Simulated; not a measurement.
# The cost of calculations on Co2BrCl3

The system is a crystal of composition Co2BrCl3. A run at the r²SCAN level (6 atoms, 6×6×6 k mesh) took 5.8 min, on 1 thread of an Intel Xeon at 2.5 GHz (Skylake/Cascade Lake). Every run below took under ten minutes.

Starting cell: 6 atoms, space group P-4m2, edges of 4.406, 4.406 and 6.260 Å, angles of 90°, 20.26 Å³ per atom. Relaxation of cell and atoms, run with an electronic-structure code. Further output: populations. Settings: plane waves to 420 eV with PAW; a 6×6×6 k mesh; spin-polarised. PBE took 8.7 min on 1 thread of an Intel Xeon at 2.5 GHz (Skylake/Cascade Lake). Result: relaxed volume 20.16 Å³/atom, gap 0.62 eV, net moment 6.00 μB.

Another cell: 6 atoms, space group P-4m2, edges of 4.405, 4.405 and 6.232 Å, angles of 90°, 20.16 Å³ per atom. Single point with forces, stress and populations, computed with an electronic-structure code. Settings: plane waves to 500 eV with PAW; a 6×6×6 k mesh; spin-polarised. r²SCAN took 5.8 min on 1 thread of an Intel Xeon at 2.5 GHz (Skylake/Cascade Lake). Result: gap 1.38 eV, pressure −0.1 GPa, net moment 6.00 μB.

The r²SCAN run was launched with `dft run input.yaml --threads 1 --pin off --max-ram 2560MiB --backend cpu --events-out ev --progress --plain --runs-dir out`.

Each time is the wall time of a single run on a host shared with other jobs, which makes it rough. The times of the program are those of a development build of December 2026. With spin, its times can include a search for a lower state. Gaps are read on the k mesh, which can miss the band edges. Some runs may not have reached the lowest state. Results belong to these settings; their convergence is not shown here.
